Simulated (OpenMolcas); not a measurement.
# The cost of calculations on InH3Se

InH3Se (SMILES [SeH][InH2]) has 5 atoms, and is taken here as neutral and with spin multiplicity 1. A run at the CCSD(T)/3-21G level (59 basis functions) took 5.7 s in OpenMolcas, on 1 thread of an Arm Neoverse V1. Every run below took under a minute.

Neighbour distances: In–Se 2.50 Å, In–H 1.72 Å, Se–H 1.44 Å. Single points, run with OpenMolcas 26.06. Each run used 1 thread of an Arm Neoverse V1.
- BLYP (def2-SVP, 73 functions; core potential; also forces): 18 s; energy −2593.17755 hartree, HOMO–LUMO gap 3.62 eV, dipole 0.51 D
- HF (def2-SVP, 73 functions; core potential; also forces): 6.9 s; energy −2590.51109 hartree, HOMO–LUMO gap 10.48 eV, dipole 1.06 D
- PBE0 (def2-SVP, 73 functions; core potential; also forces): 17 s; energy −2592.91152 hartree, HOMO–LUMO gap 5.51 eV, dipole 0.83 D
- MP2 (3-21G, 59 functions; 27 frozen orbitals): 2.7 s; energy −8105.03235 hartree, correlation energy −0.08638 hartree
- CCSD(T) (3-21G, 59 functions; 27 frozen orbitals): 5.7 s; energy −8105.05991 hartree, correlation energy −0.11394 hartree

On like hardware and at like settings, PBE0/def2-SVP took about as long as BLYP/def2-SVP. No ratio to BLYP/def2-SVP is drawn for MP2/3-21G or CCSD(T)/3-21G, since the runs differ in settings. MP2/3-21G gives 76 % of the correlation energy of CCSD(T)/3-21G.

The CCSD(T)/3-21G run was launched with `pymolcas job.input > job.log`.

Each time is the wall time of a single run on a host shared with other jobs, which makes it rough. The results hold for the settings shown, and need not be converged.
